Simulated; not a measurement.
# What r²SCAN and CCSD(T) cost for BSiF3

BSiF3 (SMILES F[Si]B(F)F) has 5 atoms, and is taken here as neutral and with spin multiplicity 3, which need not be its ground state. A run at the CCSD(T)/def2-TZVP level (161 basis functions) finished in 3.7 min, on 1 thread of an Intel Xeon 6975P-C (Granite Rapids).

Neighbour distances: Si–F 1.64 Å, B–Si 1.89 Å, B–F 1.33 to 1.34 Å. Single points, computed with an electronic-structure code. Settings: unrestricted. Each one ran with 1 thread of an Intel Xeon 6975P-C (Granite Rapids).

| Method | Basis | Energy (hartree) | Wall time | Notes |
| --- | --- | --- | --- | --- |
| r²SCAN-D4 | def2-SVP (74 functions) | −613.43488 | 1.5 s | no search from other starts |
| HF | STO-3G (29 functions) | −604.12830 | 0.18 s |  |

No cost ratio is given, since the runs differ in settings.

Another geometry was used too. Neighbour distances: Si–F 1.65 Å, B–Si 2.00 Å, B–F 1.33 Å. Single point, computed with an electronic-structure code. Settings: def2-TZVP (161 functions); unrestricted. CCSD(T) (9 frozen orbitals) took 3.7 min on 1 thread of an Intel Xeon 6975P-C (Granite Rapids). Result: energy −613.14398 hartree, correlation energy −0.95045 hartree.

Another geometry was used too. Neighbour distances: Si–F 1.66 Å, B–Si 2.12 Å, B–F 1.34 Å. Single point, run with an electronic-structure code. Settings: def2-TZVPD (200 functions); unrestricted. PBE0 took 7.5 s on 1 thread of an Intel Xeon 6975P-C (Granite Rapids). Result: energy −613.64569 hartree.

The CCSD(T)/def2-TZVP run was launched with `dft run input.yaml --threads 1 --pin off --max-ram 2610MiB --events-out events.jsonl --progress --plain --runs-dir runs`.

Each time is the wall time of a single run on a host shared with other jobs, which makes it rough. The times of the program are those of a development build of December 2026. Unless noted, its times include a search for a lower state from other starts. Results belong to these settings; their convergence is not shown here.
